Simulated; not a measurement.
# What PBE and r²SCAN cost for Sn5H

The system is a crystal of composition Sn5H. A run at the r²SCAN level (6 atoms, 12×12×12 k mesh) finished in 3.7 min, on 1 thread of an Arm Neoverse V1. Every run below took under ten minutes.

Cell: 6 atoms, space group R3m, edges of 15.638 Å, angles of 12.2°, 24.93 Å³ per atom. Single points with forces and stress, computed with an electronic-structure code. Settings: a 12×12×12 k mesh; no spin polarisation. Hardware for each run: 1 thread of an Arm Neoverse V1.

| Method | Basis | Gap (eV) | Pressure (GPa) | Largest force (eV/Å) | Wall time | Notes |
| --- | --- | --- | --- | --- | --- | --- |
| PBE | PAW, 420 eV | none | 0.0 | 0.004 | 7.2 min | also DOS and populations |
| r²SCAN | PAW, 500 eV | none | −1.2 | 0.214 | 3.7 min |  |

No cost ratio is given, since the runs differ in settings.

The r²SCAN run was launched with `dft run input.yaml --threads 1 --pin off --max-ram 2560MiB --backend cpu --events-out ev --progress --plain --runs-dir out`.

Times are wall-clock times, each measured once on a host shared with other jobs, which makes it rough. The program was a development build of December 2026, and later builds may differ in speed. The results hold for the settings shown, and need not be converged.
